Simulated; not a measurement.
# How long does CCSD(T) take for C2H6BN?

C2H6BN has 10 atoms, and is taken here as neutral and with spin multiplicity 1. A run at the CCSD(T)/def2-TZVPP level (208 basis functions) took 74 s, on 2 threads of an Arm Neoverse V2.

Neighbour distances include: C–N 1.28 to 1.43 Å, B–N 1.49 Å, B–C 1.95 Å, C–H 1.09 to 1.19 Å. Single points, run with an electronic-structure code. Settings: def2-TZVPP (208 functions). Each run used 2 threads of an Arm Neoverse V2.

| Method | Energy (hartree) | Correlation energy (hartree) | HOMO–LUMO gap (eV) | Wall time | Notes |
| --- | --- | --- | --- | --- | --- |
| PBE-D4 | −159.18032 | – | – | 1.9 s |  |
| r²SCAN-D4 | −159.29434 | – | – | 4.2 s |  |
| B3LYP-D4 | −159.41447 | – | – | 2.3 s |  |
| PBE0-D4 | −159.19722 | – | 6.31 | 2.5 s |  |
| ωB97M-V | −159.31383 | – | – | 8.5 s |  |
| CCSD(T) | −159.04088 | −0.71295 | – | 74 s | 4 frozen orbitals |

With matching settings and hardware, r²SCAN-D4 took about 2.2 times as long as PBE-D4, ωB97M-V about 4.4 times and CCSD(T) about 38 times.

The CCSD(T) run was launched with `dft run in.yaml --threads 2 --pin off --events-out ev --progress --plain --max-ram 4352MiB`.

Times are wall-clock times, each measured once on a shared host, where other jobs can slow it. The program was a development build of December 2026, and later builds may differ in speed. Unless noted, its times include a search for a lower state from other starts. The results hold for the settings shown, and need not be converged.
